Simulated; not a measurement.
# What BLYP and CCSD(T) cost for C5H7LiO2

C5H7LiO2 (SMILES CC1=CC(C)=[O+][Li-][O]1) has 15 atoms, and is taken here as neutral and with spin multiplicity 1. A run at the CCSD(T)/def2-SVP level (142 basis functions) needed 33 s, on 4 threads of an Arm Neoverse V2.

Neighbour distances: C–O 1.26 Å, C–C 1.41 to 1.50 Å, Li–O 1.77 Å, C–H 1.08 to 1.09 Å. Single points, run with an electronic-structure code. Each one ran with 4 threads of an Arm Neoverse V2.

| Method | Basis | Energy (hartree) | Correlation energy (hartree) | HOMO–LUMO gap (eV) | Dipole (D) | Wall time | Notes |
| --- | --- | --- | --- | --- | --- | --- | --- |
| BLYP-D4 | def2-TZVPP (334 functions) | −352.86288 | – | 3.56 | – | 3.8 s |  |
| revPBE-D4 | def2-TZVPP (334 functions) | −352.88069 | – | 3.58 | – | 3.7 s |  |
| B97M-V | def2-TZVPP (334 functions) | −352.93916 | – | 4.02 | – | 17 s |  |
| r²SCAN-D4 | def2-TZVPP (334 functions) | −352.75908 | – | 3.93 | 1.39 | 8.5 s | also forces |
| CAM-B3LYP-D4 | def2-TZVPP (334 functions) | −352.79163 | – | 7.63 | – | 6.5 s |  |
| HSE06-D4 | def2-TZVPP (334 functions) | −352.52177 | – | 4.75 | – | 5.5 s |  |
| PBE0-D4 | def2-TZVPP (334 functions) | −352.54149 | – | 5.52 | – | 5.5 s |  |
| PBE-QIDH | def2-TZVPP (334 functions) | −352.48054 | – | – | – | 12 s | 7 frozen orbitals |
| MP2 | def2-TZVPP (334 functions) | −352.14261 | −1.32038 | – | – | 7.5 s | 7 frozen orbitals |
| RPA@PBE | def2-TZVPP (334 functions) | −352.85509 | −2.11446 | – | – | 13 s | 7 frozen orbitals |
| CCSD(T) | def2-SVP (142 functions) | −351.55366 | −1.12740 | – | – | 33 s | 7 frozen orbitals |

With matching settings and hardware, PBE-QIDH/def2-TZVPP took about 3.0 times as long as BLYP-D4/def2-TZVPP, MP2/def2-TZVPP about 2.0 times and RPA@PBE/def2-TZVPP about 3.4 times. No ratio to BLYP-D4/def2-TZVPP is drawn for r²SCAN-D4/def2-TZVPP or CCSD(T)/def2-SVP, since the runs differ in settings.

The CCSD(T)/def2-SVP run was launched with `dft run in.yaml --threads 4 --pin off --events-out ev --progress --plain --max-ram 11315MiB`.

Each time is the wall time of a single run on a shared host, where other jobs can slow it. The program was a development build of December 2026, and later builds may differ in speed. Unless noted, its times include a search for a lower state from other starts. Results belong to these settings; their convergence is not shown here.
